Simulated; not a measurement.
C4H3FN2O2: results and run times by method

C4H3FN2O2 (SMILES O=C(O)c1cc(F)n[nH]1) has 12 atoms, and is taken here as neutral and with spin multiplicity 1. A run at the CCSD(T)/def2-SVP level (141 basis functions) finished in 2.2 min, on 2 threads of an AMD EPYC (Zen 3). Every run below took under five minutes.

Neighbour distances include: C–F 1.32 Å, C–O 1.21 to 1.34 Å, N–N 1.33 Å, C–N 1.32 to 1.36 Å. Single points, computed with an electronic-structure code. Each one ran with 2 threads of an AMD EPYC (Zen 3).

Method   Basis                       Energy (hartree)  Correlation energy (hartree)  Wall time  Notes
MP2      def2-TZVPP (321 functions)  −513.20443        −1.72971                      35 s       9 frozen orbitals
CCSD(T)  def2-SVP (141 functions)    −512.32325        −1.45421                      2.2 min    9 frozen orbitals

No ratio is drawn from the two times, since the runs differ in settings.

Another geometry was used too. Neighbour distances include: C–F 1.32 Å, C–O 1.21 to 1.33 Å, N–N 1.32 Å, C–N 1.32 to 1.36 Å. Single point, computed with an electronic-structure code. Settings: def2-SVP (141 functions); no search from other starts. r²SCAN-D4 took 4.5 s on 2 threads of an AMD EPYC (Zen 3). Result: energy −513.38523 hartree, HOMO–LUMO gap 4.47 eV.

The CCSD(T)/def2-SVP run was launched with:
    dft run input.yaml --threads 2 --pin off --max-ram 5220MiB --events-out events.jsonl --progress --plain --runs-dir runs

Each time is the wall time of a single run on a shared host, where other jobs can slow it. The times of the program are those of a development build of December 2026. Unless noted, its times include a search for a lower state from other starts. Results belong to these settings; their convergence is not shown here.
